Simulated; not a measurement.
# What r²SCAN and CCSD(T) cost for C4H8GeO

C4H8GeO (SMILES C=CC1O[CH]1[GeH3]) has 14 atoms, and is taken here as neutral and with spin multiplicity 1. A run at the CCSD(T)/def2-SVP level (142 basis functions) took 87 s, on 2 threads of an Intel Xeon at 2.5 GHz (Skylake/Cascade Lake). Every run below took under five minutes.

Neighbour distances include: Ge–C 1.97 Å, C–O 1.43 Å, C–C 1.34 to 1.48 Å, Ge–H 1.54 Å. Single points, run with an electronic-structure code. Hardware for each run: 2 threads of an Intel Xeon at 2.5 GHz (Skylake/Cascade Lake).

| Method | Basis | Energy (hartree) | Correlation energy (hartree) | HOMO–LUMO gap (eV) | Dipole (D) | Wall time | Notes |
| --- | --- | --- | --- | --- | --- | --- | --- |
| PBE0 | def2-SVPD (205 functions) | −2308.43518 | – | 7.04 | 1.75 | 22 s | also forces |
| MP2 | def2-TZVPP (315 functions) | −2307.51318 | −1.14951 | – | – | 33 s | 14 frozen orbitals |
| CCSD(T) | def2-SVP (142 functions) | −2306.87360 | −1.03846 | – | – | 87 s | 14 frozen orbitals |

No ratio to PBE0/def2-SVPD is drawn for MP2/def2-TZVPP or CCSD(T)/def2-SVP, since the runs differ in settings.

Another geometry was used too. Neighbour distances include: Ge–C 1.96 Å, C–O 1.39 to 1.40 Å, C–C 1.32 to 1.47 Å, Ge–H 1.49 to 1.50 Å. Single point, run with an electronic-structure code. Settings: def2-SVP (142 functions); no search from other starts. r²SCAN-D4 took 10 s on 2 threads of an Intel Xeon at 2.5 GHz (Skylake/Cascade Lake). Result: energy −2308.80698 hartree, HOMO–LUMO gap 5.37 eV.

The CCSD(T)/def2-SVP run was launched with `dft run input.yaml --threads 2 --pin off --max-ram 5220MiB --events-out events.jsonl --progress --plain --runs-dir runs`.

Times are wall-clock times, each measured once on a shared host, where other jobs can slow it. The program was a development build of December 2026, and later builds may differ in speed. Unless noted, its times include a search for a lower state from other starts. The results hold for the settings shown, and need not be converged.
